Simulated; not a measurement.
# Timings for CH6NPSi: PBE and B2GP-PLYP

CH6NPSi has 10 atoms, and is taken here with a charge of +1 and with spin multiplicity 2. A run at the B2GP-PLYP/def2-TZVPD level (214 basis functions) finished in 54 s, on 2 threads of an Arm Neoverse N1. Every run below took under a minute.

Neighbour distances include: Si–P 2.18 Å, P–N 1.79 Å, Si–N 1.72 Å, Si–C 1.85 Å. Single points, run with an electronic-structure code. Settings: unrestricted. Hardware for each run: 2 threads of an Arm Neoverse N1.

| Method | Basis | Energy (hartree) | Wall time | Notes |
| --- | --- | --- | --- | --- |
| PBE | def2-mTZVPP (127 functions) | −726.60544 | 23 s | also forces |
| B2GP-PLYP | def2-TZVPD (214 functions) | −726.60908 | 54 s | 12 frozen orbitals |

No ratio is drawn from the two times, since the runs differ in settings.

The B2GP-PLYP/def2-TZVPD run was launched with `dft run in.yaml --threads 2 --pin off --events-out ev --progress --plain --max-ram 4352MiB`.

Each time is the wall time of a single run on a host shared with other jobs, which makes it rough. The program was a development build of December 2026, and later builds may differ in speed. Unless noted, its times include a search for a lower state from other starts. The results hold for the settings shown, and need not be converged.
